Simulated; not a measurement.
# Timings for Si2HBrCl: r²SCAN, CCSD(T) and more

Si2HBrCl (SMILES [SiH+]=[Si](Cl)Br) has 5 atoms, and is taken here with a charge of +1 and with spin multiplicity 1. A run at the CCSD(T)/def2-TZVP level (165 basis functions) finished in 30 s, on 2 threads of an Intel Xeon Platinum 8375C (Ice Lake). Every run below took under a minute.

Neighbour distances: Si–Br 2.23 Å, Si–Cl 1.97 Å, Si–Si 2.31 Å, Si–H 1.50 Å. Single points, computed with an electronic-structure code. Hardware for each run: 2 threads of an Intel Xeon Platinum 8375C (Ice Lake).
- r²SCAN-D4 (def2-SVP, 91 functions; no search from other starts): 1.3 s; energy −3612.93778 hartree, HOMO–LUMO gap 2.39 eV
- HF (STO-3G, 46 functions): 0.30 s; energy −3570.86114 hartree

No cost ratio is given, since the runs differ in settings.

Another geometry was used too. Neighbour distances: Si–Br 2.17 Å, Si–Cl 2.02 Å, Si–Si 2.45 Å, Si–H 1.53 Å. Single point, run with an electronic-structure code. Settings: def2-TZVP (165 functions). CCSD(T) (24 frozen orbitals) took 30 s on 2 threads of an Intel Xeon Platinum 8375C (Ice Lake). Result: energy −3610.86816 hartree, correlation energy −0.71286 hartree.

The CCSD(T)/def2-TZVP run was launched with `dft run input.yaml --threads 2 --pin off --max-ram 4350MiB --events-out events.jsonl --progress --plain --runs-dir runs`.

Each time is the wall time of a single run on a host shared with other jobs, which makes it rough. The times of the program are those of a development build of December 2026. Unless noted, its times include a search for a lower state from other starts. Results belong to these settings; their convergence is not shown here.
